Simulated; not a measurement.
# How long does PBE-QIDH take for Al4N4?

Al4N4 has 8 atoms, and is taken here as neutral and with spin multiplicity 3, which need not be its ground state. A run at the PBE-QIDH/def2-TZVPD level (320 basis functions) needed 43 s, on 4 threads of an Arm Neoverse V2, building on an earlier run. Every run below took under five minutes.

Neighbour distances: Al–Al 2.81 Å, Al–N 1.75 Å. Single points, run with an electronic-structure code. Settings: def2-TZVPD (320 functions); unrestricted; no search from other starts. Hardware for each run: 4 threads of an Arm Neoverse V2.
- PBE-D4 (started from an earlier run): 10 s; energy −1188.09476 hartree
- PBE0-D4: 87 s; energy −1188.13007 hartree
- PBE-QIDH (24 frozen orbitals; started from an earlier run): 43 s; energy −1187.71897 hartree

No ratio to PBE-D4 is drawn for PBE0-D4 or PBE-QIDH, because of different settings or a start from an earlier run.

The PBE-QIDH run was launched with `dft run in.yaml --threads 4 --pin off --events-out ev --progress --plain --max-ram 4787MiB`.

Each time is the wall time of a single run on a shared host, where other jobs can slow it. The times of the program are those of a development build of December 2026. The results hold for the settings shown, and need not be converged.
